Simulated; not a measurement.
C3H5AlClF3 at 3 levels of theory: results, times and hardware

C3H5AlClF3 (SMILES FC(F)(F)[CH2][AlH-]1[CH2][Cl+]1) has 13 atoms, and is taken here as neutral and with spin multiplicity 1. A run at the CCSD(T)/def2-SVP level (145 basis functions) took 3.6 min, on 2 threads of an AMD EPYC (Zen 3). Every run below took under five minutes.

Neighbour distances include: Al–Cl 2.48 Å, C–Cl 1.87 Å, Al–C 1.97 Å, C–F 1.34 to 1.35 Å. Single points, computed with an electronic-structure code. Each one ran with 2 threads of an AMD EPYC (Zen 3).

Method   Basis                       Energy (hartree)  Correlation energy (hartree)  Wall time  Notes
MP2      def2-TZVPP (340 functions)  −1117.97892       −1.51008                      72 s       16 frozen orbitals
CCSD(T)  def2-SVP (145 functions)    −1116.96098       −1.23973                      3.6 min    16 frozen orbitals

No cost ratio is given, since the runs differ in settings.

Another geometry was used too. Neighbour distances include: Al–Cl 2.21 Å, C–Cl 1.85 Å, Al–C 1.99 to 2.04 Å, C–F 1.34 to 1.39 Å. Single point, computed with an electronic-structure code. Settings: def2-SVP (145 functions); no search from other starts. r²SCAN-D4 took 9.0 s on 2 threads of an AMD EPYC (Zen 3). Result: energy −1118.70275 hartree, HOMO–LUMO gap 5.93 eV.

The CCSD(T)/def2-SVP run was launched with:
    dft run input.yaml --threads 2 --pin off --max-ram 5220MiB --events-out events.jsonl --progress --plain --runs-dir runs

Each time is the wall time of a single run on a host shared with other jobs, which makes it rough. The times of the program are those of a development build of December 2026. Unless noted, its times include a search for a lower state from other starts. The results hold for the settings shown, and need not be converged.
